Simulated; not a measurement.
# C24H8CrN16: results and run times by method

C24H8CrN16 has 49 atoms, and is taken here with a charge of −1 and with spin multiplicity 4, which need not be its ground state. A run at the B2PLYP/def2-SVP level (631 basis functions) took 17 s, on one NVIDIA H100 GPU and 2 threads of an AMD EPYC 7R13 (Zen 3), building on an earlier run. Every run below took under a minute.

Neighbour distances: Cr–N 1.99 Å, C–N 1.32 to 1.38 Å, C–C 1.41 to 1.46 Å, C–H 1.10 Å. Single points, run with an electronic-structure code. Settings: def2-SVP (631 functions); unrestricted; no search from other starts; density fitting. Each run used one NVIDIA H100 GPU and 2 threads of an AMD EPYC 7R13 (Zen 3).
- PBE-D4 (started from an earlier run): 11 s; energy −2836.54750 hartree
- r²SCAN-D4 (started from an earlier run): 12 s; energy −2837.75448 hartree
- HF (started from an earlier run): 11 s; energy −2826.70993 hartree
- PBE0-D4: 32 s; energy −2836.55108 hartree
- B2PLYP (45 frozen orbitals; started from an earlier run): 17 s; energy −2836.64668 hartree

No ratio to PBE-D4 is drawn for r²SCAN-D4, PBE0-D4 or B2PLYP, because of different settings or a start from an earlier run. ⟨S²⟩ of the unrestricted determinant reaches 8.21, against 3.75 for a pure spin state.

The B2PLYP run was launched with `dft run in.yaml --threads 2 --pin off --events-out ev --progress --plain --max-ram 31744MiB --backend cuda --devices 0, --max-vram 18GiB`.

Times are wall-clock times, each measured once on a shared host, where other jobs can slow it. Other jobs may have used the GPU too. The times of the program are those of a development build of December 2026. The results hold for the settings shown, and need not be converged.
